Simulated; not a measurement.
# What HF and r²SCAN cost for Ge2Si2H

Ge2Si2H (SMILES [Ge]=[Si]1[SiH]=[Ge]1) has 5 atoms, and is taken here as neutral and with spin multiplicity 2. A run at the r²SCAN-D4/def2-SVP level (105 basis functions) finished in 2.9 s, on 2 threads of an Intel Xeon 6975P-C (Granite Rapids).

Neighbour distances: Ge–Si 2.22 to 2.46 Å, Si–Si 2.34 Å, Si–H 1.48 Å. Single points, run with an electronic-structure code. Settings: unrestricted. Hardware for each run: 2 threads of an Intel Xeon 6975P-C (Granite Rapids).

| Method | Basis | Energy (hartree) | Wall time | Notes |
| --- | --- | --- | --- | --- |
| r²SCAN-D4 | def2-SVP (105 functions) | −4732.76052 | 2.9 s | no search from other starts |
| HF | STO-3G (55 functions) | −4675.07891 | 7.5 s |  |

No ratio is drawn from the two times, since the runs differ in settings. ⟨S²⟩ of the unrestricted determinant reaches 1.25, against 0.75 for a pure spin state.

The r²SCAN-D4/def2-SVP run was launched with `dft run input.yaml --threads 2 --pin off --max-ram 4350MiB --events-out events.jsonl --progress --plain --runs-dir runs`.

Each time is the wall time of a single run on a host shared with other jobs, which makes it rough. The program was a development build of December 2026, and later builds may differ in speed. Unless noted, its times include a search for a lower state from other starts. Results belong to these settings; their convergence is not shown here.
